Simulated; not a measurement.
# How long does CCSD(T) take for B4?

B4 has 4 atoms, and is taken here as neutral and with spin multiplicity 3, which need not be its ground state. A run at the CCSD(T)/def2-TZVPP level (124 basis functions) took 3.0 s, on 4 threads of an Arm Neoverse V2, building on an earlier run. Every run below took under ten seconds.

Neighbour distances: B–B 1.60 Å. Single points, run with an electronic-structure code. Settings: unrestricted; no search from other starts; started from an earlier run. Each run used 4 threads of an Arm Neoverse V2.

| Method | Basis | Energy (hartree) | Correlation energy (hartree) | Wall time | Notes |
| --- | --- | --- | --- | --- | --- |
| PBE-D4 | def2-TZVP (124 functions) | −98.96872 | – | 0.65 s |  |
| revPBE-D4 | def2-TZVP (124 functions) | −99.12004 | – | 0.65 s |  |
| r²SCAN-D4 | def2-TZVP (124 functions) | −99.06201 | – | 1.4 s |  |
| HF | def2-TZVP (124 functions) | −98.44325 | – | 0.60 s |  |
| B3LYP-D4 | def2-TZVP (124 functions) | −99.12714 | – | 0.75 s |  |
| ωB97M-V | def2-TZVP (124 functions) | −99.05738 | – | 2.8 s |  |
| ωB97X-V | def2-TZVP (124 functions) | −99.06505 | – | 3.1 s |  |
| MP2 | def2-TZVP (124 functions) | −98.77858 | −0.33533 | 0.45 s | 4 frozen orbitals |
| RPA@PBE | def2-TZVP (124 functions) | −99.01686 | −0.60674 | 0.90 s | 4 frozen orbitals |
| CCSD(T) | def2-TZVPP (124 functions) | −98.83134 | −0.38809 | 3.0 s | 4 frozen orbitals |

No ratio to PBE-D4/def2-TZVP is drawn for the higher levels, because of different settings or a start from an earlier run. ⟨S²⟩ of the unrestricted determinant reaches 2.19, against 2.00 for a pure spin state.

The CCSD(T)/def2-TZVPP run was launched with `dft run in.yaml --threads 4 --pin off --events-out ev --progress --plain --max-ram 3916MiB`.

Each time is the wall time of a single run on a host shared with other jobs, which makes it rough. The program was a development build of December 2026, and later builds may differ in speed. The results hold for the settings shown, and need not be converged.
